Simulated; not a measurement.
# Mg2CdO3: results and run times by method

The system is a crystal of composition Mg2CdO3. A run at the r²SCAN level (12 atoms, 6×6×6 k mesh) needed 88 s, on 1 thread of an Arm Neoverse V2.

Cell: 12 atoms, space group Cmc2_1, edges of 5.927, 5.927 and 5.350 Å, angles of 90°, 90° and 59.8°, 13.54 Å³ per atom. Single points, run with an electronic-structure code. Settings: a 6×6×6 k mesh; no spin polarisation. Hardware for each run: 1 thread of an Arm Neoverse V2.
- PBE (plane waves to 420 eV with PAW; started from an earlier run; also bands on a path): 4.2 min; gap 1.89 eV
- r²SCAN (plane waves to 500 eV with PAW; also forces and stress): 88 s; gap 2.36 eV, pressure −3.8 GPa, largest force 0.041 eV/Å

No ratio is drawn from the two times, since the runs differ in settings.

The r²SCAN run was launched with `dft run input.yaml --threads 1 --pin off --max-ram 2560MiB --backend cpu --events-out ev --progress --plain --runs-dir out`.

Each time is the wall time of a single run on a host shared with other jobs, which makes it rough. The program was a development build of December 2026, and later builds may differ in speed. Gaps are read on the k mesh, which can miss the band edges. The results hold for the settings shown, and need not be converged.
